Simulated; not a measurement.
The cost of calculations on C2H10AsIn

C2H10AsIn (SMILES [CH3][InH-]([CH3])[AsH3+]) has 14 atoms, and is taken here as neutral and with spin multiplicity 1. A run at the CCSD(T)/def2-SVP level (136 basis functions) needed 18 s, on 4 threads of an Intel Xeon Platinum 8259CL (Cascade Lake). Every run below took under a minute.

Neighbour distances include: In–As 2.97 Å, In–C 2.17 Å, In–H 1.74 Å, As–H 1.51 Å. Single points, run with an electronic-structure code. Settings: core potential. Hardware for each run: 4 threads of an Intel Xeon Platinum 8259CL (Cascade Lake).

Method      Basis                       Energy (hartree)  Correlation energy (hartree)  HOMO–LUMO gap (eV)  Dipole (D)  Wall time  Notes
LDA         def2-TZVPP (300 functions)  −2503.80828       –                             4.58                –           2.0 s
revPBE-D4   def2-TZVPP (300 functions)  −2508.10704       –                             4.67                –           2.9 s
B97M-V      def2-TZVPP (300 functions)  −2507.83054       –                             5.02                –           12 s
r²SCAN-D4   def2-TZVPP (300 functions)  −2508.24521       –                             5.17                2.83        6.5 s      also forces
HSE06-D4    def2-TZVPP (300 functions)  −2507.85825       –                             5.78                –           6.0 s
PBE0-D4     def2-TZVPP (300 functions)  −2507.86467       –                             6.53                –           5.0 s
r²SCANh-D4  def2-TZVPP (300 functions)  −2508.22357       –                             5.88                –           7.5 s
PBE-QIDH    def2-TZVPP (300 functions)  −2507.32250       –                             –                   –           9.0 s      15 frozen orbitals
MP2         def2-TZVPP (300 functions)  −2505.91936       −0.96132                      –                   –           6.5 s      15 frozen orbitals
RPA@PBE     def2-TZVPP (300 functions)  −2506.44565       −1.55277                      –                   –           9.5 s      15 frozen orbitals
CCSD(T)     def2-SVP (136 functions)    −2505.31136       −0.73105                      –                   –           18 s       15 frozen orbitals

On like hardware and at like settings, PBE-QIDH/def2-TZVPP took about 4.4 times as long as LDA/def2-TZVPP, MP2/def2-TZVPP about 3.2 times and RPA@PBE/def2-TZVPP about 4.6 times. No ratio to LDA/def2-TZVPP is drawn for r²SCAN-D4/def2-TZVPP or CCSD(T)/def2-SVP, since the runs differ in settings.

The CCSD(T)/def2-SVP run was launched with:
    dft run in.yaml --threads 4 --pin off --events-out ev --progress --plain --max-ram 11315MiB

Each time is the wall time of a single run on a shared host, where other jobs can slow it. The program was a development build of December 2026, and later builds may differ in speed. Unless noted, its times include a search for a lower state from other starts. Results belong to these settings; their convergence is not shown here.
